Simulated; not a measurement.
CH3Cl2Si at 11 levels of theory: results, times and hardware

CH3Cl2Si (SMILES C[Si](Cl)Cl) has 7 atoms, and is taken here as neutral and with spin multiplicity 2. A run at the CCSD(T)/def2-TZVPP level (199 basis functions) needed 46 s, on 4 threads of an Intel Xeon 6975P-C (Granite Rapids). Every run below took under a minute.

Neighbour distances: Si–Cl 2.06 Å, Si–C 1.86 Å, C–H 1.09 Å. Single points, run with an electronic-structure code. Settings: unrestricted. Each run used 4 threads of an Intel Xeon 6975P-C (Granite Rapids).

Method        Basis                       Energy (hartree)  Correlation energy (hartree)  Dipole (D)  Wall time  Notes
LDA           def2-TZVPP (199 functions)  −1245.41690       –                             –           0.90 s
revPBE-D4     def2-TZVPP (199 functions)  −1249.70754       –                             –           1.3 s
B97M-V        def2-TZVPP (199 functions)  −1249.61801       –                             –           4.0 s
r²SCAN-D4     def2-TZVPP (199 functions)  −1249.82416       –                             2.00        2.7 s      also forces
CAM-B3LYP-D4  def2-TZVPP (199 functions)  −1249.94312       –                             –           2.4 s
HSE06-D4      def2-TZVPP (199 functions)  −1249.43935       –                             –           2.5 s
PBE0-D4       def2-TZVPP (199 functions)  −1249.46402       –                             –           2.3 s
B2PLYP        def2-TZVPP (199 functions)  −1249.50976       –                             –           2.8 s      16 frozen orbitals
MP2           def2-QZVPP (357 functions)  −1248.42831       −0.70927                      –           9.5 s      16 frozen orbitals
RPA@PBE       def2-TZVPP (199 functions)  −1248.73399       −1.10195                      –           2.8 s      16 frozen orbitals
CCSD(T)       def2-TZVPP (199 functions)  −1248.41338       −0.73077                      –           46 s       16 frozen orbitals

No ratio to LDA/def2-TZVPP is drawn for the higher levels, because of different settings or searches for a lower state.

The CCSD(T)/def2-TZVPP run was launched with:
    dft run in.yaml --threads 4 --pin off --events-out ev --progress --plain --max-ram 10444MiB

Times are wall-clock times, each measured once on a shared host, where other jobs can slow it. The times of the program are those of a development build of December 2026. Unless noted, its times include a search for a lower state from other starts. Results belong to these settings; their convergence is not shown here.
